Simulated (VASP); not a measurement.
Timings for AlSi16C15H: PBE, HSE06 and more

The system is a supercell of composition AlSi16C15H with a charge of −1 per cell. A run at the HSE06 level (33 atoms, 1×1×1 shifted k mesh) took 9.4 min in VASP, with 1 MPI rank on an AMD EPYC (Zen 5). Every run below took under ten minutes.

Cell: 33 atoms, edges of 6.188, 6.188 and 10.129 Å, angles of 90°, 90° and 120°, 10.18 Å³ per atom. Single points with forces, stress and populations, computed with VASP 6.6.1. Settings: spin-polarised; total moment held.

Method  Basis                       k mesh         Largest force (eV/Å)  Net moment (μB)  Wall time  Hardware                      Notes
PBE     PAW (Al, C, H, Si), 520 eV  1×1×1          4.322                 1.00             2.0 min    1 MPI rank, Intel Xeon
r²SCAN  PAW (Al, C, H, Si), 580 eV  1×1×1 shifted  0.270                 1.00             5.6 min    1 MPI rank, AMD EPYC (Zen 5)  symmetry off
HSE06   PAW (Al, C, H, Si), 520 eV  1×1×1 shifted  0.220                 1.00             9.4 min    1 MPI rank, AMD EPYC (Zen 5)  PRECFOCK = Fast; symmetry off; also field gradients

No ratio to PBE is drawn for r²SCAN or HSE06, since the runs differ in hardware and settings. The times of r²SCAN and HSE06 include a first step with PBE, which took 2.0 min and 90 s.

Each step of the HSE06 run was launched with:
    mpirun -np 1 vasp_std > vasp.out

Each time is the wall time of a single run on a host shared with other jobs, which makes it rough. The 1×1×1 mesh is coarse, and a denser one would cost more. Results belong to these settings; their convergence is not shown here.
